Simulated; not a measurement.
What PBE and CCSD(T) cost for C2H5ClZn

C2H5ClZn (SMILES C[CH](Cl)[ZnH]) has 9 atoms, and is taken here as neutral and with spin multiplicity 1. A run at the CCSD(T)/def2-TZVPP level (238 basis functions) took 2.1 min, on 4 threads of an Arm Neoverse V1. Every run below took under five minutes.

Neighbour distances include: Zn–C 1.96 Å, C–Cl 1.83 Å, C–C 1.51 Å, Zn–H 1.54 Å. Single points, computed with an electronic-structure code. Each one ran with 4 threads of an Arm Neoverse V1.

Method     Basis                       Energy (hartree)  Correlation energy (hartree)  HOMO–LUMO gap (eV)  Dipole (D)  Wall time  Notes
PBE-D4     def2-TZVPP (238 functions)  −2318.27868       –                             4.59                1.90        2.6 s      also forces
r²SCAN-D4  def2-TZVPP (238 functions)  −2318.74647       –                             5.16                2.03        5.5 s      also forces
PBE0-D4    def2-TZVPP (238 functions)  −2318.34517       –                             6.48                –           3.2 s
ωB97M-V    def2-TZVPP (238 functions)  −2318.67038       –                             9.99                2.05        12 s       also forces
ωB97X-V    def2-TZVPP (238 functions)  −2318.57998       –                             10.49               –           8.5 s
B2PLYP     def2-TZVPP (238 functions)  −2318.35066       –                             –                   –           5.5 s      16 frozen orbitals
MP2        def2-QZVPP (434 functions)  −2317.15367       −1.13616                      –                   –           19 s       16 frozen orbitals
CCSD(T)    def2-TZVPP (238 functions)  −2317.04954       −1.08971                      –                   –           2.1 min    16 frozen orbitals

With matching settings and hardware, r²SCAN-D4/def2-TZVPP took about 2.1 times as long as PBE-D4/def2-TZVPP, and ωB97M-V/def2-TZVPP about 4.6 times. No ratio to PBE-D4/def2-TZVPP is drawn for the other higher levels, since the runs differ in settings.

The CCSD(T)/def2-TZVPP run was launched with:
    dft run in.yaml --threads 4 --pin off --events-out ev --progress --plain --max-ram 10444MiB

Each time is the wall time of a single run on a host shared with other jobs, which makes it rough. The times of the program are those of a development build of December 2026. Unless noted, its times include a search for a lower state from other starts. The results hold for the settings shown, and need not be converged.
